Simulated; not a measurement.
How long does r²SCAN take for HgGeCl6?

The system is a periodic cell of composition HgGeCl6. A relaxation of cell and atoms at the r²SCAN+rVV10 level (8 atoms, 4×4×2 k mesh) finished in 4.6 min, on 4 threads of an Intel Xeon 6975P-C (Granite Rapids).

Starting cell: 8 atoms, edges of 5.268, 5.268 and 9.800 Å, angles of 90°, 90° and 91°, 34.00 Å³ per atom. Relaxation of cell and atoms, run with an electronic-structure code. Settings: plane waves to 500 eV with PAW; a 4×4×2 k mesh; no spin polarisation. r²SCAN+rVV10 took 4.6 min on 4 threads of an Intel Xeon 6975P-C (Granite Rapids). Result: relaxed volume 36.15 Å³/atom, gap 3.54 eV.

Starting cell: 8 atoms, space group P1, edges of 5.215, 5.322 and 9.862 Å, angles of 89.5°, 88.5° and 91.9°, 34.18 Å³ per atom. Relaxation of cell and atoms, computed with an electronic-structure code. Settings: plane waves to 420 eV with PAW; a 4×4×2 k mesh; no spin polarisation. PBEsol took 23 s on 4 threads of an Intel Xeon 6975P-C (Granite Rapids). Result: relaxed volume 34.11 Å³/atom, no gap.

The r²SCAN+rVV10 run was launched with:
    dft run input.yaml --threads 4 --pin off --max-ram 4608MiB --backend cpu --events-out ev --progress --plain --runs-dir out

Times are wall-clock times, each measured once on a shared host, where other jobs can slow it. The times of the program are those of a development build of December 2026. Gaps are read on the k mesh, which can miss the band edges. The results hold for the settings shown, and need not be converged.
